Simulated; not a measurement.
# What LDA and r²SCAN cost for LaP

The system is a crystal of composition LaP. A run at the r²SCAN level (4 atoms, 8×8×10 k mesh) took 17 s, on 2 threads of an Arm Neoverse V2. Every run below took under a minute.

Cell: 4 atoms, space group P4/nmm, edges of 5.216, 5.216 and 3.725 Å, angles of 90°, 25.34 Å³ per atom. Single points with forces, stress and populations, computed with an electronic-structure code. Settings: an 8×8×10 k mesh; no spin polarisation. Hardware for each run: 2 threads of an Arm Neoverse V2.

| Method | Basis | Gap (eV) | Pressure (GPa) | Largest force (eV/Å) | Wall time | Notes |
| --- | --- | --- | --- | --- | --- | --- |
| LDA | PAW, 420 eV | none | −4.6 | 0.118 | 7.0 s |  |
| PBEsol | PAW, 420 eV | none | −3.0 | 0.058 | 7.1 s |  |
| r²SCAN | PAW, 500 eV | none | 0.5 | 0.041 | 17 s | also fields on a grid |

No ratio to LDA is drawn for r²SCAN, since the runs differ in settings.

The r²SCAN run was launched with `dft run input.yaml --threads 2 --pin off --max-ram 2662MiB --backend cpu --events-out ev --progress --plain --runs-dir out`.

Times are wall-clock times, each measured once on a shared host, where other jobs can slow it. The times of the program are those of a development build of December 2026. Results belong to these settings; their convergence is not shown here.
